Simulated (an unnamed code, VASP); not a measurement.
AgBiI4: PBEsol and r²SCAN

The system is a crystal of composition AgBiI4. A relaxation of cell and atoms at the r²SCAN+rVV10 level (6 atoms, 4×4×6 k mesh) finished in 3.4 min in the unnamed code, on 2 threads of an AMD EPYC 7R43 (Zen 3).

Starting cell: 6 atoms, space group Cmmm, edges of 7.265, 7.265 and 4.378 Å, angles of 90°, 90° and 94°, 38.42 Å³ per atom. Relaxation of cell and atoms, computed with the unnamed code. Settings: plane waves to 500 eV with PAW; a 4×4×6 k mesh; no spin polarisation. r²SCAN+rVV10 took 3.4 min on 2 threads of an AMD EPYC 7R43 (Zen 3). Result: relaxed volume 39.23 Å³/atom, gap 1.34 eV.

The cell is the same as at the start above. Single point with forces and stress, run with VASP 6.6.1. Settings: plane waves to 500 eV with PAW (Ag, Bi_d, I); a 4×4×4 k mesh; no spin polarisation; PBEsol. Result: gap 0.93 eV, pressure 0.0 GPa, largest force 0.007 eV/Å.

The r²SCAN+rVV10 run was launched with:
    dft run input.yaml --threads 2 --pin off --max-ram 2211MiB --backend cpu --events-out ev --progress --plain --runs-dir out

Each time is the wall time of a single run on a host shared with other jobs, which makes it rough. The times of the unnamed code are those of a development build of December 2026. Gaps are read on the k mesh, which can miss the band edges. Results belong to these settings; their convergence is not shown here.
